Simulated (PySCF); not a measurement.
# C12H11N: results and run times by method

C12H11N (SMILES c1ccc(Cc2cccnc2)cc1) has 24 atoms, and is taken here as neutral and with spin multiplicity 1. An NMR calculation at the PBE0/pcSseg-1 level (276 basis functions) finished in 69 s in PySCF, on 2 threads of an Intel Xeon Platinum 8259CL (Cascade Lake).

Neighbour distances: C–N 1.33 Å, C–C 1.39 to 1.51 Å, C–H 1.09 to 1.10 Å. NMR calculations, computed with PySCF 2.14.0 (with in-house routines). Settings: pcSseg-1 (276 functions); density fitting. Hardware for each run: 2 threads of an Intel Xeon Platinum 8259CL (Cascade Lake).

| Method | Mean C shielding (ppm) | Mean H shielding (ppm) | HOMO–LUMO gap (eV) | Wall time | Notes |
| --- | --- | --- | --- | --- | --- |
| B97-2 | 54.7 | 24.53 | 5.99 | 61 s |  |
| PBE0 | 52.5 | 24.36 | 6.28 | 69 s | also field gradients |

No ratio is drawn from the two times, since the runs differ in settings.

Each time is the wall time of a single run on a host shared with other jobs, which makes it rough. The results hold for the settings shown, and need not be converged.
